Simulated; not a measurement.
# The cost of calculations on CHBFOZn

CHBFOZn (SMILES O=[C][BH][Zn][F]) has 6 atoms, and is taken here as neutral and with spin multiplicity 2. A run at the r²SCAN-D4/def2-SVP level (92 basis functions) took 1.5 s, on 2 threads of an Intel Xeon 6975P-C (Granite Rapids). Every run below took under ten seconds.

Neighbour distances include: Zn–F 1.73 Å, Zn–B 2.00 Å, C–O 1.16 Å, B–C 1.43 Å. Single points, computed with an electronic-structure code. Settings: unrestricted. Each run used 2 threads of an Intel Xeon 6975P-C (Granite Rapids).
- r²SCAN-D4 (def2-SVP, 92 functions; no search from other starts): 1.5 s; energy −2017.43311 hartree
- HF (STO-3G, 39 functions): 3.3 s; energy −1991.63693 hartree

No cost ratio is given, since the runs differ in settings. ⟨S²⟩ of the unrestricted determinant reaches 2.38, against 0.75 for a pure spin state.

The r²SCAN-D4/def2-SVP run was launched with `dft run input.yaml --threads 2 --pin off --max-ram 4350MiB --events-out events.jsonl --progress --plain --runs-dir runs`.

Each time is the wall time of a single run on a host shared with other jobs, which makes it rough. The times of the program are those of a development build of December 2026. Unless noted, its times include a search for a lower state from other starts. Results belong to these settings; their convergence is not shown here.
